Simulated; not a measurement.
# Timings for C3H9NSi: r²SCAN and PBE0

C3H9NSi (SMILES NC1CC1[SiH3]) has 14 atoms, and is taken here as neutral and with spin multiplicity 3, which need not be its ground state. A run at the PBE0/def2-SVPD level (176 basis functions) took 32 s, on 2 threads of an AMD EPYC (Zen 3). Every run below took under a minute.

Neighbour distances include: Si–C 1.87 Å, C–N 1.43 Å, C–C 1.49 to 1.53 Å, Si–H 1.49 Å. Single point, computed with an electronic-structure code. Settings: def2-SVPD (176 functions); unrestricted. PBE0 took 32 s on 2 threads of an AMD EPYC (Zen 3). Result: energy −463.19017 hartree.

Another geometry was used too. Neighbour distances include: Si–C 1.88 Å, C–N 1.43 Å, C–C 1.49 to 1.52 Å, Si–H 1.46 to 1.47 Å. Single point, run with an electronic-structure code. Settings: def2-SVP (119 functions); unrestricted; no search from other starts. r²SCAN-D4 took 11 s on 2 threads of an AMD EPYC (Zen 3). Result: energy −463.35913 hartree.

The PBE0/def2-SVPD run was launched with `dft run input.yaml --threads 2 --pin off --max-ram 5220MiB --events-out events.jsonl --progress --plain --runs-dir runs`.

Times are wall-clock times, each measured once on a shared host, where other jobs can slow it. The times of the program are those of a development build of December 2026. Unless noted, its times include a search for a lower state from other starts. Results belong to these settings; their convergence is not shown here.
